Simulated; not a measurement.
The cost of calculations on Pt2Pd

The system is a crystal of composition Pt2Pd. A relaxation of cell and atoms at the r²SCAN level (3 atoms, 16×16×16 k mesh) took 3.3 min, on 1 thread of an Intel Xeon 6975P-C (Granite Rapids). Every run below took under five minutes.

Starting cell: 3 atoms, space group Immm, edges of 2.778, 3.929 and 4.812 Å, angles of 114.1°, 106.8° and 90°, 15.17 Å³ per atom. Relaxation of cell and atoms, computed with an electronic-structure code. Settings: plane waves to 500 eV with PAW; a 16×16×16 k mesh; no spin polarisation. r²SCAN took 3.3 min on 1 thread of an Intel Xeon 6975P-C (Granite Rapids). Result: relaxed volume 15.13 Å³/atom, no gap.

Starting cell: 3 atoms, space group Immm, edges of 2.801, 3.961 and 4.851 Å, angles of 114.1°, 106.8° and 90°, 15.53 Å³ per atom. Relaxation of cell and atoms, computed with an electronic-structure code. Settings: plane waves to 420 eV with PAW; a 16×16×16 k mesh; no spin polarisation. PBE took 2.9 min on 1 thread of an Arm Neoverse V2. Result: relaxed volume 15.49 Å³/atom, no gap.

The r²SCAN run was launched with:
    dft run input.yaml --threads 1 --pin off --max-ram 2560MiB --backend cpu --events-out ev --progress --plain --runs-dir out

Each time is the wall time of a single run on a host shared with other jobs, which makes it rough. The times of the program are those of a development build of December 2026. Results belong to these settings; their convergence is not shown here.
